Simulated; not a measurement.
# How long does r²SCAN take for SnSi2H3F?

SnSi2H3F (SMILES F[SiH3].[Si][Sn]) has 7 atoms, and is taken here as neutral and with spin multiplicity 1. A run at the r²SCAN-D4/def2-SVP level (91 basis functions) finished in 2.2 s, on 1 thread of an Intel Xeon 6975P-C (Granite Rapids).

Neighbour distances: Sn–Si 2.45 Å, Si–F 1.61 Å, Si–H 1.45 Å. No bond of normal length joins SiH3F and SnSi, which come within 3.08 Å. Single points, run with an electronic-structure code. Each run used 1 thread of an Intel Xeon 6975P-C (Granite Rapids).

| Method | Basis | Energy (hartree) | HOMO–LUMO gap (eV) | Wall time | Notes |
| --- | --- | --- | --- | --- | --- |
| r²SCAN-D4 | def2-SVP (91 functions) | −894.57651 | 0.02 | 2.2 s | no search from other starts; core potential |
| HF | STO-3G (53 functions) | −6634.09142 | – | 1.4 s |  |

No ratio is drawn from the two times, since the runs differ in settings.

The r²SCAN-D4/def2-SVP run was launched with `dft run input.yaml --threads 1 --pin off --max-ram 2610MiB --events-out events.jsonl --progress --plain --runs-dir runs`.

Each time is the wall time of a single run on a shared host, where other jobs can slow it. The times of the program are those of a development build of December 2026. Unless noted, its times include a search for a lower state from other starts. Results belong to these settings; their convergence is not shown here.
